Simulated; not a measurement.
# GaPNH at 2 levels of theory: results, times and hardware

GaPNH has 4 atoms, and is taken here with a charge of +1 and with spin multiplicity 2. A run at the r²SCAN-D4/def2-SVP level (69 basis functions) needed 1.8 s, on 1 thread of an Intel Xeon 6975P-C (Granite Rapids). Every run below took under ten seconds.

Neighbour distances: Ga–P 2.85 Å, P–N 1.52 Å, N–H 1.00 Å. Single points, run with an electronic-structure code. Settings: unrestricted. Hardware for each run: 1 thread of an Intel Xeon 6975P-C (Granite Rapids).
- r²SCAN-D4 (def2-SVP, 69 functions; no search from other starts): 1.8 s; energy −2320.79265 hartree
- HF (STO-3G, 33 functions): 5.4 s; energy −2291.97543 hartree

No ratio is drawn from the two times, since the runs differ in settings. ⟨S²⟩ of the unrestricted determinant reaches 2.33, against 0.75 for a pure spin state.

The r²SCAN-D4/def2-SVP run was launched with `dft run input.yaml --threads 1 --pin off --max-ram 2610MiB --events-out events.jsonl --progress --plain --runs-dir runs`.

Times are wall-clock times, each measured once on a shared host, where other jobs can slow it. The program was a development build of December 2026, and later builds may differ in speed. Unless noted, its times include a search for a lower state from other starts. Results belong to these settings; their convergence is not shown here.
